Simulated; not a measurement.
# SnSi2H2: results and run times by method

SnSi2H2 has 5 atoms, and is taken here as neutral and with spin multiplicity 1. A run at the r²SCAN-D4/def2-SVP level (72 basis functions) needed 5.1 s, on 1 thread of an Intel Xeon at 2.5 GHz (Skylake/Cascade Lake). Every run below took under ten seconds.

Neighbour distances: Sn–Si 2.59 Å, Si–Si 2.21 Å. No bond of normal length joins SnSi2, H and H, which come within 2.23 Å. Single points, run with an electronic-structure code. Each one ran with 1 thread of an Intel Xeon at 2.5 GHz (Skylake/Cascade Lake).

| Method | Basis | Energy (hartree) | Wall time | Notes |
| --- | --- | --- | --- | --- |
| r²SCAN-D4 | def2-SVP (72 functions) | −794.12810 | 5.1 s | no search from other starts; core potential |
| HF | STO-3G (47 functions) | −6535.28304 | 5.7 s |  |

No cost ratio is given, since the runs differ in settings.

The r²SCAN-D4/def2-SVP run was launched with `dft run input.yaml --threads 1 --pin off --max-ram 2610MiB --events-out events.jsonl --progress --plain --runs-dir runs`.

Times are wall-clock times, each measured once on a host shared with other jobs, which makes it rough. The times of the program are those of a development build of December 2026. Unless noted, its times include a search for a lower state from other starts. The results hold for the settings shown, and need not be converged.
